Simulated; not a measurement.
# The cost of calculations on CuSi2H5

CuSi2H5 (SMILES [SiH3][SiH+][CuH-]) has 8 atoms, and is taken here as neutral and with spin multiplicity 1. A run at the CCSD(T)/def2-TZVP level (149 basis functions) needed 68 s, on 1 thread of an Intel Xeon Platinum 8375C (Ice Lake).

Neighbour distances: Cu–Si 2.27 Å, Si–Si 2.36 Å, Cu–H 1.55 Å, Si–H 1.47 to 1.50 Å. Single points, computed with an electronic-structure code. Hardware for each run: 1 thread of an Intel Xeon Platinum 8375C (Ice Lake).
- r²SCAN-D4 (def2-SVP, 92 functions; no search from other starts): 3.0 s; energy −2221.94351 hartree, HOMO–LUMO gap 0.66 eV
- HF (STO-3G, 41 functions): 2.8 s; energy −2194.38677 hartree

No cost ratio is given, since the runs differ in settings.

Another geometry was used too. Neighbour distances: Cu–Si 2.09 Å, Si–Si 2.36 Å, Cu–H 1.49 Å, Si–H 1.49 to 1.51 Å. Single point, run with an electronic-structure code. Settings: def2-TZVP (149 functions). CCSD(T) (15 frozen orbitals) took 68 s on 1 thread of an Intel Xeon Platinum 8375C (Ice Lake). Result: energy −2220.55092 hartree, correlation energy −0.93427 hartree.

The CCSD(T)/def2-TZVP run was launched with `dft run input.yaml --threads 1 --pin off --max-ram 2610MiB --events-out events.jsonl --progress --plain --runs-dir runs`.

Times are wall-clock times, each measured once on a host shared with other jobs, which makes it rough. The program was a development build of December 2026, and later builds may differ in speed. Unless noted, its times include a search for a lower state from other starts. The results hold for the settings shown, and need not be converged.
